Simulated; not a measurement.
# What B3LYP and PBE0 cost for SnH4BrCl

SnH4BrCl has 7 atoms, and is taken here as neutral and with spin multiplicity 1. A geometry optimisation at the PBE0-D4/def2-mTZVP level (106 basis functions) needed 18 s, on 2 threads of an Intel Xeon 6975P-C (Granite Rapids). Every run below took under a minute.

Neighbour distances at the start: Sn–Cl 2.41 Å, Sn–H 1.71 to 1.72 Å, Br–H 1.50 Å. No bond of normal length joins SnH3Cl and HBr, which come within 2.57 Å. Geometry optimisation, run with an electronic-structure code. Settings: def2-SVP (96 functions); core potential. B3LYP took 27 s on 2 threads of an Arm Neoverse V2. Result: energy −3250.73358 hartree, dipole 3.24 D.

Neighbour distances at the start: Sn–Cl 2.40 Å, Sn–H 1.70 to 1.71 Å, Br–H 1.51 Å. No bond of normal length joins SnH3Cl and HBr, which come within 2.57 Å. Geometry optimisation, computed with an electronic-structure code. Settings: def2-mTZVP (106 functions); core potential. PBE0-D4 took 18 s on 2 threads of an Intel Xeon 6975P-C (Granite Rapids). Result: energy −3250.63364 hartree, dipole 3.07 D.

The PBE0-D4/def2-mTZVP run was launched with `dft run input.yaml --threads 2 --pin off --max-ram 3072MiB --backend cpu --events-out ev --progress --plain --runs-dir out`.

Times are wall-clock times, each measured once on a shared host, where other jobs can slow it. The times of the program are those of a development build of December 2026. Unless noted, its times include a search for a lower state from other starts. Results belong to these settings; their convergence is not shown here.
